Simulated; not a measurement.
# MgGa48O72: results and run times by method

The system is a supercell of composition MgGa48O72. A run at the HSE06 level (121 atoms, 1×1×1 shifted k mesh) finished in 55 s, on one NVIDIA GB200 GPU and 8 threads of an Arm Neoverse V2. Every run below took under a minute.

Cell: 121 atoms, edges of 12.277, 9.142 and 11.621 Å, angles of 90°, 103.7° and 90°, 10.47 Å³ per atom. Single point with forces, populations and analysis of states, run with an electronic-structure code. Settings: plane waves to 420 eV with PAW; a 1×1×1 shifted k mesh; no spin polarisation; symmetry off. HSE06 took 55 s on one NVIDIA GB200 GPU and 8 threads of an Arm Neoverse V2. Result: gap 0.97 eV, largest force 0.215 eV/Å.

At one k point in this cell, the results of HSE06 may be off.

Starting cell: 121 atoms, edges of 12.277, 9.142 and 11.621 Å, angles of 90°, 103.7° and 90°, 10.47 Å³ per atom. Its atoms' positions may differ from those above. Relaxation of the atoms, run with an electronic-structure code. Further output: populations. Settings: plane waves to 420 eV with PAW; a 1×1×1 shifted k mesh; no spin polarisation; symmetry off. PBEsol took 9.4 s on one NVIDIA GB200 GPU and 8 threads of an Arm Neoverse V2. Result: gap 0.81 eV.

The HSE06 run was launched with `dft run in.yaml --threads 8 --pin off --max-ram 118750MiB --runs-dir r --events-out ev --progress --plain --backend cuda --devices 0, --max-vram 170GiB`.

Each time is the wall time of a single run on a shared host, where other jobs can slow it. Other jobs may have used the GPU too. The program was a development build of December 2026, and later builds may differ in speed. Gaps lie between the cell's highest filled and lowest empty level on the k mesh. The results hold for the settings shown, and need not be converged.
